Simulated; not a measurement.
# Zn17Se15 at 4 levels of theory: results, times and hardware

The system is a supercell of composition Zn17Se15 with a charge of −2 per cell. A run at the HSE06 level (32 atoms, 1×1×1 shifted k mesh) finished in 55 s, on 8 threads of an Intel Xeon 6975P-C (Granite Rapids), building on an earlier run. Every run below took under a minute.

Cell: 32 atoms, edges of 9.812 Å, angles of 109.5°, 22.72 Å³ per atom. Single points with forces, run with an electronic-structure code. Settings: a 1×1×1 shifted k mesh; no spin polarisation. Each one ran with 8 threads of an Intel Xeon 6975P-C (Granite Rapids).

| Method | Basis | Gap (eV) | Largest force (eV/Å) | Wall time | Notes |
| --- | --- | --- | --- | --- | --- |
| LDA | PAW (an earlier set), 420 eV | 0.84 | 0.219 | 4.9 s |  |
| PBE | PAW (an earlier set), 550 eV | 0.93 | 0.013 | 5.6 s |  |
| r²SCAN | PAW (an earlier set), 500 eV | 1.18 | 0.148 | 6.8 s |  |
| HSE06 | PAW (an earlier set), 420 eV | – | 0.099 | 55 s | started from an earlier run; also populations and analysis of states |

No ratio to PBE is drawn for r²SCAN or HSE06, since the runs differ in settings. At one k point in this cell, the results of HSE06 may be off.

The HSE06 run was launched with `dft run input.yaml --threads 8 --pin off --max-ram 18841MiB --backend cpu --events-out ev --progress --plain --runs-dir out`.

Each time is the wall time of a single run on a shared host, where other jobs can slow it. The program was a development build of December 2026, and later builds may differ in speed. Gaps lie between the cell's highest filled and lowest empty level on the k mesh. The 1×1×1 mesh is coarse, and a denser one would cost more. Results belong to these settings; their convergence is not shown here.
